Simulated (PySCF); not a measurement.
# Timings for C6H6FN: WP04 and PBE0

C6H6FN (SMILES N#CC=CC=CCF) has 14 atoms, and is taken here as neutral and with spin multiplicity 1. An NMR calculation at the PBE0/pcSseg-1 level (166 basis functions) took 28 s in PySCF, on 1 thread of an Arm Neoverse N1. Every run below took under a minute.

Neighbour distances: C–F 1.37 Å, C–N 1.15 Å, C–C 1.33 to 1.49 Å, C–H 1.08 to 1.10 Å. NMR calculations, computed with PySCF 2.14.0 (with in-house routines). Settings: pcSseg-1 (166 functions); density fitting. Hardware for each run: 1 thread of an Arm Neoverse N1.
- PBE0: 28 s; mean C shielding 61.1 ppm, mean H shielding 25.52 ppm, HOMO–LUMO gap 5.17 eV
- WP04 (continuum solvent, dimethylsulfoxide): 29 s; mean C shielding 48.7 ppm, mean H shielding 25.76 ppm, HOMO–LUMO gap 4.24 eV

No ratio is drawn from the two times, since the runs differ in settings.

Each time is the wall time of a single run on a shared host, where other jobs can slow it. Results belong to these settings; their convergence is not shown here.
